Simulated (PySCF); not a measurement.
# How long does PBE0 take for C4H4BClN2O2?

C4H4BClN2O2 (SMILES OB(O)c1cnc(Cl)cn1) has 14 atoms, and is taken here as neutral and with spin multiplicity 1. A run at the PBE0/def2-SVP level (164 basis functions) finished in 8.8 s in PySCF, on 1 thread of an AMD EPYC 7B13 (Zen 3). Every run below took under a minute.

Neighbour distances include: C–Cl 1.72 Å, B–O 1.34 to 1.35 Å, C–N 1.32 to 1.34 Å, C–C 1.39 to 1.40 Å. NMR calculation, computed with PySCF 2.14.0 (with in-house routines). Settings: pcSseg-1 (197 functions); density fitting; continuum solvent, dichloromethane. ωB97X-D took 31 s on 1 thread of an AMD EPYC 7B13 (Zen 3). Result: mean C shielding 29.9 ppm, mean H shielding 24.24 ppm, HOMO–LUMO gap 9.42 eV.

The geometry is the same as above. Single point, computed with PySCF 2.14.0 (with in-house routines). Settings: def2-SVP (164 functions); density fitting; continuum solvent, dichloromethane. PBE0 took 8.8 s on 1 thread of an AMD EPYC 7B13 (Zen 3). Result: energy −898.84654 hartree, HOMO–LUMO gap 5.74 eV, dipole 2.25 D.

Each time is the wall time of a single run on a host shared with other jobs, which makes it rough. Results belong to these settings; their convergence is not shown here.
